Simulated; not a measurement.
# CsBC4N4 at 2 levels of theory: results, times and hardware

The system is a crystal of composition CsBC4N4. A run at the r²SCAN level (20 atoms, 6×6×6 k mesh) finished in 3.0 min, on 2 threads of an Intel Xeon at 2.5 GHz (Skylake/Cascade Lake).

Cell: 20 atoms, space group I4_1/a, edges of 9.245 Å, angles of 133.5°, 133.5° and 67.9°, 20.44 Å³ per atom. Single points with forces, stress, populations and field gradients, run with an electronic-structure code. Settings: a 6×6×6 k mesh. Each one ran with 2 threads of an Intel Xeon at 2.5 GHz (Skylake/Cascade Lake).
- PBE+SOC (plane waves to 420 eV with fully relativistic PAW; noncollinear spin): 10 min; gap 6.27 eV, pressure 0.8 GPa, largest force 0.019 eV/Å
- r²SCAN (plane waves to 500 eV with PAW; no spin polarisation): 3.0 min; gap 6.71 eV, pressure −1.0 GPa, largest force 0.929 eV/Å

No ratio is drawn from the two times, since the runs differ in settings.

The r²SCAN run was launched with `dft run input.yaml --threads 2 --pin off --max-ram 5120MiB --backend cpu --events-out ev --progress --plain --runs-dir out`.

Each time is the wall time of a single run on a host shared with other jobs, which makes it rough. The times of the program are those of a development build of December 2026. With spin, its times can include a search for a lower state. Gaps are read on the k mesh, which can miss the band edges. The results hold for the settings shown, and need not be converged.
